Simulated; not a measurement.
# What r²SCAN and CCSD(T) cost for CH3F2GeSi

CH3F2GeSi has 8 atoms, and is taken here with a charge of +1 and with spin multiplicity 1. A run at the CCSD(T)/def2-SVP level (107 basis functions) needed 6.6 s, on 2 threads of an Intel Xeon 6975P-C (Granite Rapids). Every run below took under ten seconds.

Neighbour distances include: Ge–F 2.14 Å, Ge–C 2.00 Å, Si–F 1.60 to 1.74 Å, Si–C 1.86 Å. Single points, computed with an electronic-structure code. Each one ran with 2 threads of an Intel Xeon 6975P-C (Granite Rapids).
- PBE0 (def2-TZVPD, 241 functions; also forces): 5.7 s; energy −2605.42261 hartree, HOMO–LUMO gap 4.62 eV
- MP2 (def2-TZVPP, 225 functions; 17 frozen orbitals): 3.9 s; energy −2603.76181 hartree, correlation energy −0.98764 hartree
- CCSD(T) (def2-SVP, 107 functions; 17 frozen orbitals): 6.6 s; energy −2602.93441 hartree, correlation energy −0.83599 hartree

No ratio to PBE0/def2-TZVPD is drawn for MP2/def2-TZVPP or CCSD(T)/def2-SVP, since the runs differ in settings.

Another geometry was used too. Neighbour distances include: Ge–F 2.18 Å, Ge–C 2.04 Å, Si–F 1.58 to 1.78 Å, Si–C 1.91 Å. Single point, run with an electronic-structure code. Settings: def2-SVP (107 functions); no search from other starts. r²SCAN-D4 took 0.92 s on 2 threads of an Intel Xeon 6975P-C (Granite Rapids). Result: energy −2605.23294 hartree, HOMO–LUMO gap 3.04 eV.

The CCSD(T)/def2-SVP run was launched with `dft run input.yaml --threads 2 --pin off --max-ram 4350MiB --events-out events.jsonl --progress --plain --runs-dir runs`.

Times are wall-clock times, each measured once on a shared host, where other jobs can slow it. The times of the program are those of a development build of December 2026. Unless noted, its times include a search for a lower state from other starts. Results belong to these settings; their convergence is not shown here.
